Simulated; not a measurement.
What HF and r²SCAN cost for C4H7FS

C4H7FS (SMILES FCC1CCS1) has 13 atoms, and is taken here as neutral and with spin multiplicity 1. A run at the r²SCAN-D4/def2-SVP level (123 basis functions) finished in 2.1 s, on 2 threads of an Arm Neoverse V2.

Neighbour distances: C–S 1.83 to 1.85 Å, C–F 1.37 Å, C–C 1.52 to 1.53 Å, C–H 1.09 to 1.10 Å. Single points, computed with an electronic-structure code. Hardware for each run: 2 threads of an Arm Neoverse V2.

Method     Basis                     Energy (hartree)  Wall time  Notes
r²SCAN-D4  def2-SVP (123 functions)  −654.15663        2.1 s      no search from other starts
HF         STO-3G (41 functions)     −644.90554        0.18 s

No ratio is drawn from the two times, since the runs differ in settings.

The r²SCAN-D4/def2-SVP run was launched with:
    dft run input.yaml --threads 2 --pin off --max-ram 4350MiB --events-out events.jsonl --progress --plain --runs-dir runs

Each time is the wall time of a single run on a host shared with other jobs, which makes it rough. The times of the program are those of a development build of December 2026. Unless noted, its times include a search for a lower state from other starts. The results hold for the settings shown, and need not be converged.
